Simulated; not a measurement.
# C5H5BrN2 at 3 levels of theory: results, times and hardware

C5H5BrN2 (SMILES Nc1cccnc1Br) has 13 atoms, and is taken here as neutral and with spin multiplicity 1. A run at the CCSD(T)/def2-SVP level (155 basis functions) finished in 2.7 min, on 2 threads of an Intel Xeon at 2.5 GHz (Skylake/Cascade Lake). Every run below took under five minutes.

Neighbour distances include: C–Br 1.91 Å, C–N 1.30 to 1.36 Å, C–C 1.39 to 1.42 Å, N–H 1.01 Å. Single points, computed with an electronic-structure code. Each one ran with 2 threads of an Intel Xeon at 2.5 GHz (Skylake/Cascade Lake).
- MP2 (def2-TZVPP, 335 functions; 16 frozen orbitals): 53 s; energy −2875.13905 hartree, correlation energy −1.47102 hartree
- CCSD(T) (def2-SVP, 155 functions; 16 frozen orbitals): 2.7 min; energy −2874.30282 hartree, correlation energy −1.28786 hartree

No cost ratio is given, since the runs differ in settings.

Another geometry was used too. Neighbour distances include: C–Br 1.91 Å, C–N 1.30 to 1.36 Å, C–C 1.38 to 1.40 Å, N–H 1.00 to 1.01 Å. Single point, run with an electronic-structure code. Settings: def2-SVP (155 functions); no search from other starts. r²SCAN-D4 took 7.2 s on 2 threads of an Intel Xeon at 2.5 GHz (Skylake/Cascade Lake). Result: energy −2876.49491 hartree, HOMO–LUMO gap 3.95 eV.

The CCSD(T)/def2-SVP run was launched with `dft run input.yaml --threads 2 --pin off --max-ram 5220MiB --events-out events.jsonl --progress --plain --runs-dir runs`.

Each time is the wall time of a single run on a shared host, where other jobs can slow it. The times of the program are those of a development build of December 2026. Unless noted, its times include a search for a lower state from other starts. Results belong to these settings; their convergence is not shown here.
